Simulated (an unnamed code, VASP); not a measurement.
# Al4As3N: results and run times by method

The system is a crystal of composition Al4As3N. A run at the HSE06 level (8 atoms, 4×4×4 k mesh) needed 1.9 min in the unnamed code, on 4 threads of an Arm Neoverse V2.

Cell: 8 atoms, space group I-42m, edges of 6.481 Å, angles of 131.2°, 131.2° and 71.5°, 18.86 Å³ per atom. Single points with forces, stress and bands on a path, computed with the unnamed code. Settings: no spin polarisation. Hardware for each run: 4 threads of an Arm Neoverse V2.

| Method | Basis | k mesh | Gap (eV) | Pressure (GPa) | Largest force (eV/Å) | Wall time | Notes |
| --- | --- | --- | --- | --- | --- | --- | --- |
| PBE | PAW, 420 eV | 6×6×6 | 0.72 | 2.2 | 0.077 | 8.8 s | also fields on a grid |
| r²SCAN | PAW, 500 eV | 6×6×6 | 1.13 | 0.0 | 0.002 | 9.5 s |  |
| HSE06 | PAW, 420 eV | 4×4×4 | 1.41 | −0.1 | 0.087 | 1.9 min | also fields on a grid |
| PBE0 | PAW, 420 eV | 4×4×4 | 2.06 | −0.2 | 0.077 | 2.4 min | also fields on a grid |

No ratio to PBE is drawn for r²SCAN, HSE06 or PBE0, since the runs differ in settings.

Starting cell: 8 atoms, space group I-42m, edges of 6.529 Å, angles of 131.1°, 131.1° and 71.6°, 19.32 Å³ per atom. Relaxation of cell and atoms, run with VASP 6.6.1. Settings: plane waves to 660 eV with PAW (Al, As, N); a 6×6×6 k mesh; no spin polarisation; r²SCAN. Result: relaxed volume 18.84 Å³/atom, gap 1.12 eV.

The HSE06 run was launched with `dft run input.yaml --threads 4 --pin off --max-ram 6451MiB --backend cpu --events-out ev --progress --plain --runs-dir out`.

Times are wall-clock times, each measured once on a shared host, where other jobs can slow it. The times of the unnamed code are those of a development build of December 2026. Gaps are read on the k mesh, which can miss the band edges. Results belong to these settings; their convergence is not shown here.
